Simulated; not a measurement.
How long does HSE06 take for Ga16BAs15?

The system is a supercell of composition Ga16BAs15. A run at the HSE06 level (32 atoms, 1×1×1 shifted k mesh) finished in 90 s, on one NVIDIA H100 GPU and 2 threads of an AMD EPYC 7R13 (Zen 3), building on an earlier run. Every run below took under five minutes.

Cell: 32 atoms, edges of 9.812 Å, angles of 109.5°, 22.72 Å³ per atom. Single points with forces, run with an electronic-structure code. Settings: a 1×1×1 shifted k mesh; spin-polarised; total moment held. Hardware for each run: one NVIDIA H100 GPU and 2 threads of an AMD EPYC 7R13 (Zen 3).

Method  Basis                         Gap (eV)  Largest force (eV/Å)  Net moment (μB)  Wall time  Notes
LDA     PAW (an earlier set), 420 eV  0.13      0.069                 2.00             5.1 s
PBE     PAW (an earlier set), 550 eV  0.17      0.011                 2.00             24 s
r²SCAN  PAW (an earlier set), 500 eV  0.28      0.224                 2.00             19 s
HSE06   PAW (an earlier set), 420 eV  –         0.311                 –                90 s       started from an earlier run; also populations, field gradients and analysis of states

No ratio to PBE is drawn for r²SCAN or HSE06, since the runs differ in settings. At one k point in this cell, the results of HSE06 may be off. A busy host probably lengthened the runs of PBE and r²SCAN.

Each time is the wall time of a single run on a shared host, where other jobs can slow it. Other jobs may have used the GPU too. The program was a development build of December 2026, and later builds may differ in speed. With spin, its times can include a search for a lower state. Gaps lie between the cell's highest filled and lowest empty level on the k mesh. The 1×1×1 mesh is coarse, and a denser one would cost more. The results hold for the settings shown, and need not be converged.
